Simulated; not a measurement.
C5H16InN at 9 levels of theory: results, times and hardware

C5H16InN has 23 atoms, and is taken here as neutral and with spin multiplicity 1. A run at the CCSD(T)/def2-SVP level (190 basis functions) took 2.5 s, on one NVIDIA H100 GPU and 2 threads of an AMD EPYC 7R13 (Zen 3), building on an earlier run.

Neighbour distances include: In–N 2.46 Å, In–C 2.20 to 2.21 Å, C–N 1.47 Å, N–H 1.03 Å. Single points, run with an electronic-structure code. Settings: no search from other starts; core potential; started from an earlier run. Hardware for each run: one NVIDIA H100 GPU and 2 threads of an AMD EPYC 7R13 (Zen 3).

Method      Basis                      Energy (hartree)  Correlation energy (hartree)  HOMO–LUMO gap (eV)  Dipole (D)  Wall time  Notes
PBE-D4      def2-TZVP (332 functions)  −444.78646        –                             4.83                3.78        3.2 s      also forces
r²SCAN-D4   def2-TZVP (332 functions)  −445.04609        –                             5.59                –           2.8 s
HF          def2-TZVP (332 functions)  −442.38120        –                             11.48               –           1.9 s
PBE0-D4     def2-TZVP (332 functions)  −444.82850        –                             6.78                –           1.5 s
r²SCAN0-D4  def2-TZVP (332 functions)  −444.98979        –                             7.28                –           2.3 s
r²SCANh-D4  def2-TZVP (332 functions)  −445.02282        –                             6.28                –           2.5 s
MP2         def2-TZVP (332 functions)  −443.77256        −1.39135                      –                   –           2.0 s      10 frozen orbitals
RPA@PBE     def2-TZVP (332 functions)  −444.56411        −2.26204                      –                   –           3.1 s      10 frozen orbitals
CCSD(T)     def2-SVP (190 functions)   −443.25369        −1.15255                      –                   –           2.5 s      10 frozen orbitals

No ratio to PBE-D4/def2-TZVP is drawn for the higher levels, since the runs differ in settings.

The CCSD(T)/def2-SVP run was launched with:
    dft run in.yaml --threads 2 --pin off --events-out ev --progress --plain --max-ram 31744MiB --backend cuda --devices 0, --max-vram 18GiB

Times are wall-clock times, each measured once on a shared host, where other jobs can slow it. Other jobs may have used the GPU too. The times of the program are those of a development build of December 2026. Results belong to these settings; their convergence is not shown here.
